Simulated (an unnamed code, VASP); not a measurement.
# What HSE06 cost for K8Nb8AlO24

The system is a supercell of composition K8Nb8AlO24. A run at the HSE06 level (41 atoms, 1×1×1 shifted k mesh) took 20 s in the unnamed code, on one NVIDIA GB200 GPU and 8 threads of an Arm Neoverse V2.

Cell: 41 atoms, edges of 7.973 Å, angles of 90°, 12.36 Å³ per atom. Single point with forces, populations and analysis of states, run with the unnamed code. Settings: plane waves to 420 eV with PAW; a 1×1×1 shifted k mesh; spin-polarised; symmetry off; total moment held. HSE06 took 20 s on one NVIDIA GB200 GPU and 8 threads of an Arm Neoverse V2. Result: gap 0.76 eV, largest force 0.347 eV/Å, net moment 1.00 μB.

At one k point in this cell, the results of HSE06 may be off.

Cell: 41 atoms, edges of 7.973 Å, angles of 90°, 12.36 Å³ per atom. Its atoms' positions may differ from those above. Single point with forces, stress and populations, run with VASP 6.6.1. Settings: plane waves to 520 eV with PAW (Al, K_sv, Nb_sv, O); a 1×1×1 shifted k mesh; spin-polarised; symmetry off; PBEsol. Result: pressure 6.1 GPa, largest force 0.297 eV/Å.

The HSE06 run was launched with `dft run in.yaml --threads 8 --pin off --max-ram 118750MiB --runs-dir r --events-out ev --progress --plain --backend cuda --devices 0, --max-vram 170GiB`.

Each time is the wall time of a single run on a host shared with other jobs, which makes it rough. Other jobs may have used the GPU too. The unnamed code was a development build of December 2026, and later builds may differ in speed. With spin, its times can include a search for a lower state. Gaps lie between the cell's highest filled and lowest empty level on the k mesh. The 1×1×1 mesh is coarse, and a denser one would cost more. Some runs may not have reached the lowest state. The results hold for the settings shown, and need not be converged.
